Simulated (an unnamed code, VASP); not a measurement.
# The cost of calculations on Rb2AuBr6

The system is a crystal of composition Rb2AuBr6. A run at the r²SCAN level (9 atoms, 3×3×3 k mesh) took 26 s in the unnamed code, on 1 thread of an Intel Xeon Platinum 8488C (Sapphire Rapids).

Cell: 9 atoms, space group Fm-3m, edges of 7.614 Å, angles of 60°, 34.69 Å³ per atom. Single point with forces and stress, run with VASP 6.6.1. Settings: plane waves to 520 eV with PAW (Au, Br, Rb_sv); a 3×3×3 k mesh; no spin polarisation; PBE. Result: no gap, pressure −1.2 GPa, largest force 0.389 eV/Å.

Another cell: 9 atoms, space group Fm-3m, edges of 7.459 Å, angles of 60°, 32.60 Å³ per atom. Single point with forces and stress, run with the unnamed code. Settings: plane waves to 500 eV with PAW; a 3×3×3 k mesh; no spin polarisation. r²SCAN took 26 s on 1 thread of an Intel Xeon Platinum 8488C (Sapphire Rapids). Result: no gap, pressure 1.1 GPa, largest force 0.608 eV/Å.

The forces show that the atoms are well away from equilibrium.

The r²SCAN run was launched with `dft run input.yaml --threads 1 --pin off --max-ram 2560MiB --backend cpu --events-out ev --progress --plain --runs-dir out`.

Each time is the wall time of a single run on a host shared with other jobs, which makes it rough. The unnamed code was a development build of December 2026, and later builds may differ in speed. The results hold for the settings shown, and need not be converged.
